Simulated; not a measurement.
# What MP2 and CCSD(T) cost for C2H4NaSn

C2H4NaSn has 8 atoms, and is taken here as neutral and with spin multiplicity 2. A run at the CCSD(T)/def2-SVP level (89 basis functions) finished in 55 s, on 2 threads of an Arm Neoverse V1.

Neighbour distances include: Na–Sn 2.92 Å, Sn–C 2.34 to 2.56 Å, Na–C 2.78 Å, C–C 1.45 Å. Single points, computed with an electronic-structure code. Settings: unrestricted; core potential. Each run used 2 threads of an Arm Neoverse V1.
- MP2 (def2-TZVPP, 200 functions; 7 frozen orbitals): 53 s; energy −454.07960 hartree, correlation energy −0.82304 hartree
- CCSD(T) (def2-SVP, 89 functions; 7 frozen orbitals): 55 s; energy −453.54386 hartree, correlation energy −0.43885 hartree

No cost ratio is given, since the runs differ in settings. ⟨S²⟩ of the unrestricted determinant reaches 1.17, against 0.75 for a pure spin state.

The CCSD(T)/def2-SVP run was launched with `dft run input.yaml --threads 2 --pin off --max-ram 4350MiB --events-out events.jsonl --progress --plain --runs-dir runs`.

Times are wall-clock times, each measured once on a shared host, where other jobs can slow it. The program was a development build of December 2026, and later builds may differ in speed. Unless noted, its times include a search for a lower state from other starts. Results belong to these settings; their convergence is not shown here.
